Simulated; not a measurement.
How long does CCSD(T) take for C3H9BS?

C3H9BS (SMILES CBCSC) has 14 atoms, and is taken here as neutral and with spin multiplicity 1. A run at the CCSD(T)/def2-TZVPP level (292 basis functions) finished in 5.7 min, on 4 threads of an Arm Neoverse V1.

Neighbour distances: C–S 1.80 Å, B–C 1.55 to 1.56 Å, C–H 1.09 to 1.10 Å, B–H 1.20 Å. Single points, run with an electronic-structure code. Hardware for each run: 4 threads of an Arm Neoverse V1.

Method     Basis                       Energy (hartree)  Correlation energy (hartree)  HOMO–LUMO gap (eV)  Dipole (D)  Wall time  Notes
PBE-D4     def2-TZVPP (292 functions)  −542.45502        –                             3.16                1.11        3.6 s      also forces
r²SCAN-D4  def2-TZVPP (292 functions)  −542.71654        –                             3.80                1.18        7.0 s      also forces
PBE0-D4    def2-TZVPP (292 functions)  −542.51958        –                             5.40                –           4.4 s
ωB97M-V    def2-TZVPP (292 functions)  −542.72395        –                             9.58                1.15        16 s       also forces
ωB97X-V    def2-TZVPP (292 functions)  −542.73928        –                             10.00               –           11 s
B2PLYP     def2-TZVPP (292 functions)  −542.56277        –                             –                   –           8.5 s      9 frozen orbitals
MP2        def2-QZVPP (568 functions)  −542.00039        −0.86267                      –                   –           49 s       9 frozen orbitals
CCSD(T)    def2-TZVPP (292 functions)  −542.02507        −0.90571                      –                   –           5.7 min    9 frozen orbitals

On like hardware and at like settings, r²SCAN-D4/def2-TZVPP took about 1.9 times as long as PBE-D4/def2-TZVPP, and ωB97M-V/def2-TZVPP about 4.4 times. No ratio to PBE-D4/def2-TZVPP is drawn for the other higher levels, since the runs differ in settings.

The CCSD(T)/def2-TZVPP run was launched with:
    dft run in.yaml --threads 4 --pin off --events-out ev --progress --plain --max-ram 10444MiB

Times are wall-clock times, each measured once on a shared host, where other jobs can slow it. The program was a development build of December 2026, and later builds may differ in speed. Unless noted, its times include a search for a lower state from other starts. Results belong to these settings; their convergence is not shown here.
